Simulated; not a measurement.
# Timings for Ce4Pt12B3Si: PBE and r²SCAN

The system is a crystal of composition Ce4Pt12B3Si. A run at the r²SCAN level (20 atoms, 4×4×4 k mesh) took 6.7 min, on 8 threads of an Intel Xeon at 2.7 GHz. Every run below took under ten minutes.

Cell: 20 atoms, space group Cm, edges of 6.573, 7.711 and 7.711 Å, angles of 63.1°, 77.8° and 77.8°, 16.88 Å³ per atom. Single points with forces, stress and populations, computed with an electronic-structure code. Settings: a 4×4×4 k mesh; spin-polarised.
- PBE (plane waves to 420 eV with PAW): 4.1 min on 4 threads of an Intel Xeon Platinum 8488C (Sapphire Rapids); no gap, pressure 3.1 GPa, net moment 3.02 μB
- r²SCAN (plane waves to 500 eV with PAW): 6.7 min on 8 threads of an Intel Xeon at 2.7 GHz; no gap, pressure 2.1 GPa, net moment 3.98 μB

No cost ratio is given, since the runs differ in hardware and settings.

The r²SCAN run was launched with `dft run input.yaml --threads 8 --pin off --max-ram 20480MiB --backend cpu --events-out ev --progress --plain --runs-dir out`.

Times are wall-clock times, each measured once on a host shared with other jobs, which makes it rough. The program was a development build of December 2026, and later builds may differ in speed. Some runs may not have reached the lowest state. Results belong to these settings; their convergence is not shown here.
